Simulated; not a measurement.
# Timings for C11H13ClTi: r²SCAN50 and CAM-B3LYP

C11H13ClTi (SMILES [CH3][Ti]12345678([Cl])([CH]9[CH]1[CH]2[CH]3[CH]94)[CH]1[CH]5[CH]6[CH]7[CH]18) has 26 atoms, and is taken here as neutral and with spin multiplicity 3, which need not be its ground state. A run at the CAM-B3LYP-D3(BJ)-ATM/def2-SVP level (268 basis functions) needed 29 s, on 11 threads of an AMD EPYC 7R13 (Zen 3). Every run below took under a minute.

Neighbour distances: Ti–Cl 2.31 Å, Ti–C 2.16 to 2.40 Å, C–C 1.40 to 1.42 Å, C–H 1.08 to 1.09 Å. Single point, run with an electronic-structure code. Settings: def2-SVP (268 functions); unrestricted. CAM-B3LYP-D3(BJ)-ATM took 29 s on 11 threads of an AMD EPYC 7R13 (Zen 3). Result: energy −1735.90324 hartree.

Another geometry was used too. Neighbour distances: Ti–Cl 2.41 Å, Ti–C 2.16 to 2.53 Å, C–C 1.26 to 1.54 Å, C–H 0.93 to 1.23 Å. The geometry need not be a minimum. Single point with forces, run with an electronic-structure code. Settings: def2-SVP (268 functions); restricted open-shell. r²SCAN50 took 28 s on 11 threads of an AMD EPYC 7R13 (Zen 3). Result: energy −1735.47709 hartree, dipole 4.71 D.

The CAM-B3LYP-D3(BJ)-ATM run was launched with `dft run in.yaml --threads 11 --pin off --events-out ev --progress --plain --max-ram 110592MiB --backend cpu`.

Each time is the wall time of a single run on a shared host, where other jobs can slow it. The program was a development build of December 2026, and later builds may differ in speed. Unless noted, its times include a search for a lower state from other starts. The results hold for the settings shown, and need not be converged.
